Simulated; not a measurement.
# C4H3NO2S: results and run times by method

C4H3NO2S (SMILES O=COc1ccns1) has 11 atoms, and is taken here as neutral and with spin multiplicity 1. A run at the r²SCAN-D4/def2-SVP level (131 basis functions) finished in 1.6 s, on 4 threads of an Arm Neoverse V1.

Neighbour distances include: N–S 1.63 Å, C–S 1.73 Å, C–O 1.19 to 1.37 Å, C–N 1.31 Å. Single points, computed with an electronic-structure code. Each run used 4 threads of an Arm Neoverse V1.

| Method | Basis | Energy (hartree) | Wall time | Notes |
| --- | --- | --- | --- | --- |
| r²SCAN-D4 | def2-SVP (131 functions) | −756.98672 | 1.6 s | no search from other starts |
| HF | STO-3G (47 functions) | −745.91073 | 0.18 s |  |

No ratio is drawn from the two times, since the runs differ in settings.

The r²SCAN-D4/def2-SVP run was launched with `dft run input.yaml --threads 4 --pin off --max-ram 7830MiB --events-out events.jsonl --progress --plain --runs-dir runs`.

Times are wall-clock times, each measured once on a host shared with other jobs, which makes it rough. The times of the program are those of a development build of December 2026. Unless noted, its times include a search for a lower state from other starts. Results belong to these settings; their convergence is not shown here.
